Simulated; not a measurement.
# CH4CuS: results and run times by method

CH4CuS (SMILES CS.[Cu+]) has 7 atoms, and is taken here with a charge of +1 and with spin multiplicity 1. A run at the CCSD(T)/def2-TZVPPD level (223 basis functions) finished in 19 s, on 4 threads of an Intel Xeon 6975P-C (Granite Rapids).

Neighbour distances: C–S 1.82 Å, S–H 1.35 Å, C–H 1.09 Å. No bond of normal length joins Cu and CH4S, which come within 4.30 Å. Single points, run with an electronic-structure code. Settings: def2-TZVPPD (223 functions). Each one ran with 4 threads of an Intel Xeon 6975P-C (Granite Rapids).
- PBE-D4: 2.5 s; energy −2078.47674 hartree
- r²SCAN-D4: 3.2 s; energy −2078.87265 hartree
- B3LYP-D4: 1.6 s; energy −2079.02872 hartree
- PBE0-D4: 1.7 s; energy −2078.51950 hartree, HOMO–LUMO gap 1.61 eV
- ωB97M-V: 3.4 s; energy −2078.80950 hartree
- CCSD(T) (15 frozen orbitals): 19 s; energy −2077.27331 hartree, correlation energy −0.82071 hartree

With matching settings and hardware, CCSD(T) took about 12 times as long as B3LYP-D4.

The CCSD(T) run was launched with `dft run in.yaml --threads 4 --pin off --events-out ev --progress --plain --max-ram 9574MiB`.

Times are wall-clock times, each measured once on a host shared with other jobs, which makes it rough. The program was a development build of December 2026, and later builds may differ in speed. Unless noted, its times include a search for a lower state from other starts. The results hold for the settings shown, and need not be converged.
